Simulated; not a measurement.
# How long does CCSDT(Q) take for MoH2O?

MoH2O has 4 atoms, and is taken here with a charge of +1 and with spin multiplicity 8, which need not be its ground state. A run at the CCSDT(Q)/def2-TZVPP level (115 basis functions) needed 97 s, on one NVIDIA H100 GPU and 2 threads of an AMD EPYC 7R13 (Zen 3). Every run below took under five minutes.

Neighbour distances: Mo–O 2.17 Å, O–H 0.96 Å. Single points, computed with an electronic-structure code. Settings: def2-TZVPP (115 functions); unrestricted; core potential.

| Method | Energy (hartree) | Correlation energy (hartree) | Wall time | Hardware | Notes |
| --- | --- | --- | --- | --- | --- |
| PBE | −144.00449 | – | 3.4 s | 1 × NVIDIA H100 + 2 threads, AMD EPYC 7R13 (Zen 3) |  |
| r²SCAN | −144.07945 | – | 4.4 s | 1 × NVIDIA H100 + 2 threads, AMD EPYC 7R13 (Zen 3) |  |
| HF | −143.16858 | – | 2.3 s | 1 thread, AMD EPYC 7R13 (Zen 3) |  |
| B3LYP | −144.08655 | – | 4.3 s | 1 × NVIDIA H100 + 2 threads, AMD EPYC 7R13 (Zen 3) |  |
| PBE0 | −143.98699 | – | 4.0 s | 1 × NVIDIA H100 + 2 threads, AMD EPYC 7R13 (Zen 3) |  |
| ωB97M-V | −143.93933 | – | 6.5 s | 1 × NVIDIA H100 + 2 threads, AMD EPYC 7R13 (Zen 3) |  |
| B2PLYP | −143.83444 | – | 4.1 s | 1 × NVIDIA H100 + 2 threads, AMD EPYC 7R13 (Zen 3) | 5 frozen orbitals |
| RPA@PBE | −143.67556 | −0.53176 | 4.5 s | 1 × NVIDIA H100 + 2 threads, AMD EPYC 7R13 (Zen 3) | 5 frozen orbitals |
| CCSD(T) | −143.48568 | −0.31709 | 4.9 s | 1 × NVIDIA H100 + 2 threads, AMD EPYC 7R13 (Zen 3) | 5 frozen orbitals |
| CCSDT(Q) | −143.48667 | −0.31807 | 97 s | 1 × NVIDIA H100 + 2 threads, AMD EPYC 7R13 (Zen 3) | 5 frozen orbitals |

No ratio to PBE is drawn for the higher levels, because of searches for a lower state. CCSDT(Q) lies 0.99 millihartree below CCSD(T).

The CCSDT(Q) run was launched with `dft run in.yaml --threads 2 --pin off --events-out ev --progress --plain --max-ram 24576MiB --backend cuda --devices 0, --max-vram 18GiB`.

Each time is the wall time of a single run on a shared host, where other jobs can slow it. Other jobs may have used the GPU too. The program was a development build of December 2026, and later builds may differ in speed. Unless noted, its times include a search for a lower state from other starts. The results hold for the settings shown, and need not be converged.
